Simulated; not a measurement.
# C5H3BFN: results and run times by method

C5H3BFN (SMILES N#CB1C=CC(F)=C1) has 11 atoms, and is taken here as neutral and with spin multiplicity 1. A run at the r²SCAN-D4/def2-SVP level (127 basis functions) took 2.8 s, on 2 threads of an Arm Neoverse V2. Every run below took under ten seconds.

Neighbour distances include: C–F 1.33 Å, C–N 1.15 Å, C–C 1.33 to 1.49 Å, B–C 1.51 to 1.59 Å. Single points, computed with an electronic-structure code. Each one ran with 2 threads of an Arm Neoverse V2.

| Method | Basis | Energy (hartree) | HOMO–LUMO gap (eV) | Wall time | Notes |
| --- | --- | --- | --- | --- | --- |
| r²SCAN-D4 | def2-SVP (127 functions) | −371.23719 | 1.81 | 2.8 s | no search from other starts |
| HF | STO-3G (43 functions) | −364.85759 | – | 0.24 s |  |

No ratio is drawn from the two times, since the runs differ in settings.

The r²SCAN-D4/def2-SVP run was launched with `dft run input.yaml --threads 2 --pin off --max-ram 5220MiB --events-out events.jsonl --progress --plain --runs-dir runs`.

Times are wall-clock times, each measured once on a host shared with other jobs, which makes it rough. The program was a development build of December 2026, and later builds may differ in speed. Unless noted, its times include a search for a lower state from other starts. The results hold for the settings shown, and need not be converged.
